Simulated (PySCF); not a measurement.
C6H7F3O at 2 levels of theory: results, times and hardware

C6H7F3O (SMILES C=C(CC(F)(F)F)C(C)=O) has 17 atoms, and is taken here as neutral and with spin multiplicity 1. A run at the PBE0/def2-SVP level (175 basis functions) finished in 10 s in PySCF, on 1 thread of an Arm Neoverse V2. Every run below took under a minute.

Neighbour distances: C–F 1.34 Å, C–O 1.21 Å, C–C 1.33 to 1.51 Å, C–H 1.08 to 1.09 Å. NMR calculation, computed with PySCF 2.14.0 (with in-house routines). Settings: 6-31G* (154 functions); density fitting. mPW1PW91 took 17 s on 1 thread of an Arm Neoverse V2. Result: mean C shielding 89.9 ppm, mean H shielding 28.82 ppm, HOMO–LUMO gap 5.89 eV.

The geometry is the same as above. Single point, run with PySCF 2.14.0 (with in-house routines). Settings: def2-SVP (175 functions); density fitting. PBE0 took 10 s on 1 thread of an Arm Neoverse V2. Result: energy −606.51025 hartree, HOMO–LUMO gap 5.83 eV, dipole 2.90 D.

Times are wall-clock times, each measured once on a shared host, where other jobs can slow it. Results belong to these settings; their convergence is not shown here.
